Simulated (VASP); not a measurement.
# How long does r²SCAN take for F?

The system is a periodic cell of composition F. A run at the r²SCAN level (8 atoms, 6×4×4 k mesh) took 17 min in VASP, with 1 MPI rank on an Intel Xeon.

Cell: 8 atoms, space group P-1, edges of 3.540, 6.472 and 6.324 Å, angles of 91.5°, 92.4° and 91.5°, 18.08 Å³ per atom. Single points with forces and stress, computed with VASP 6.6.1. Settings: a 6×4×4 k mesh; no spin polarisation. Each one ran with 1 MPI rank on an Intel Xeon.

| Method | Basis | Gap (eV) | Pressure (GPa) | Largest force (eV/Å) | Wall time |
| --- | --- | --- | --- | --- | --- |
| PBE-D3(BJ) | PAW (F), 600 eV | 3.09 | 0.3 | 0.357 | 3.6 min |
| r²SCAN | PAW (F), 660 eV | 3.97 | −1.3 | 0.162 | 17 min |

No ratio is drawn from the two times, since the runs differ in settings. The time of r²SCAN includes a first step with PBE, which took 4.2 min.

Each step of the r²SCAN run was launched with `mpirun -np 1 vasp_std > vasp.out`.

Times are wall-clock times, each measured once on a host shared with other jobs, which makes it rough. Gaps are read on the k mesh, which can miss the band edges. The results hold for the settings shown, and need not be converged.
